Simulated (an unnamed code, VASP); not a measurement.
# Ga2O3 at 2 levels of theory: results, times and hardware

The system is a crystal of composition Ga2O3. A relaxation of cell and atoms at the r²SCAN+rVV10 level (5 atoms, 8×8×8 k mesh) finished in 81 s in the unnamed code, on 2 threads of an Intel Xeon Platinum 8259CL (Cascade Lake).

Starting cell: 5 atoms, space group R-3m, edges of 7.710 Å, angles of 22.3°, 11.62 Å³ per atom. Relaxation of cell and atoms, run with the unnamed code. Further output: fields on a grid. Settings: plane waves to 500 eV with PAW; an 8×8×8 k mesh; no spin polarisation. r²SCAN+rVV10 took 81 s on 2 threads of an Intel Xeon Platinum 8259CL (Cascade Lake). Result: relaxed volume 10.57 Å³/atom, gap 3.14 eV.

Starting cell: 5 atoms, space group R-3m, edges of 5.407 Å, angles of 68.4°, 26.32 Å³ per atom. Relaxation of cell and atoms, computed with VASP 6.6.1. Settings: plane waves to 600 eV with PAW (Ga_d, O); a 6×6×6 k mesh; no spin polarisation; PBE with 1 MPI rank on an AMD EPYC 9R45 (Zen 5). Result: relaxed volume 24.60 Å³/atom, gap 1.92 eV.

The r²SCAN+rVV10 run was launched with `dft run input.yaml --threads 2 --pin off --max-ram 2211MiB --backend cpu --events-out ev --progress --plain --runs-dir out`.

Each time is the wall time of a single run on a shared host, where other jobs can slow it. The times of the unnamed code are those of a development build of December 2026. Gaps are read on the k mesh, which can miss the band edges. Results belong to these settings; their convergence is not shown here.
